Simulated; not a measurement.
# How long does PBE0 take for Ba5Se5?

Ba5Se5 has 10 atoms, and is taken here with a charge of +1 and with spin multiplicity 2. A run at the PBE0-D4/def2-SVP level (310 basis functions) finished in 73 s, on 6 threads of an Intel Xeon at 2.7 GHz, building on an earlier run. Every run below took under five minutes.

Neighbour distances: Ba–Ba 4.36 to 4.56 Å, Ba–Se 2.93 to 3.14 Å. Single points, computed with an electronic-structure code. Settings: def2-SVP (310 functions); unrestricted; no search from other starts; core potential; started from an earlier run. Hardware for each run: 6 threads of an Intel Xeon at 2.7 GHz.

| Method | Energy (hartree) | Wall time | Notes |
| --- | --- | --- | --- |
| BLYP-D4 | −12134.19122 | 53 s |  |
| PBE-D4 | −12132.42148 | 44 s | also forces |
| r²SCAN-D4 | −12134.16971 | 1.7 min |  |
| PBE0-D4 | −12132.70183 | 73 s |  |

No ratio to PBE-D4 is drawn for r²SCAN-D4 or PBE0-D4, since the runs differ in settings.

The PBE0-D4 run was launched with `dft run in.yaml --threads 6 --pin off --events-out ev --progress --plain --max-ram 7833MiB`.

Times are wall-clock times, each measured once on a shared host, where other jobs can slow it. The times of the program are those of a development build of December 2026. Results belong to these settings; their convergence is not shown here.
